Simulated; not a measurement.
# What r²SCAN and HSE06 cost for Ge3Si13C16

The system is a periodic cell of composition Ge3Si13C16. A run at the HSE06 level (128 atoms, 1×1×1 k mesh) took 29 s, on one NVIDIA GB200 GPU and 8 threads of an Arm Neoverse V2. Every run below took under a minute.

Cell: 128 atoms, space group P1, edges of 12.432 Å, angles of 60°, 10.62 Å³ per atom. Single points with forces, populations and analysis of states, computed with an electronic-structure code. Settings: a 1×1×1 k mesh; no spin polarisation. Hardware for each run: one NVIDIA GB200 GPU and 8 threads of an Arm Neoverse V2.

| Method | Basis | Gap (eV) | Largest force (eV/Å) | Wall time |
| --- | --- | --- | --- | --- |
| r²SCAN | PAW, 500 eV | 1.69 | 0.109 | 5.4 s |
| HSE06 | PAW, 420 eV | 2.24 | 0.123 | 29 s |

No ratio is drawn from the two times, since the runs differ in settings.

The HSE06 run was launched with `dft run in.yaml --threads 8 --pin off --max-ram 118750MiB --runs-dir r --events-out ev --progress --plain --backend cuda --devices 0, --max-vram 170GiB`.

Each time is the wall time of a single run on a host shared with other jobs, which makes it rough. Other jobs may have used the GPU too. The program was a development build of December 2026, and later builds may differ in speed. Gaps are read on the k mesh, which can miss the band edges. The results hold for the settings shown, and need not be converged.
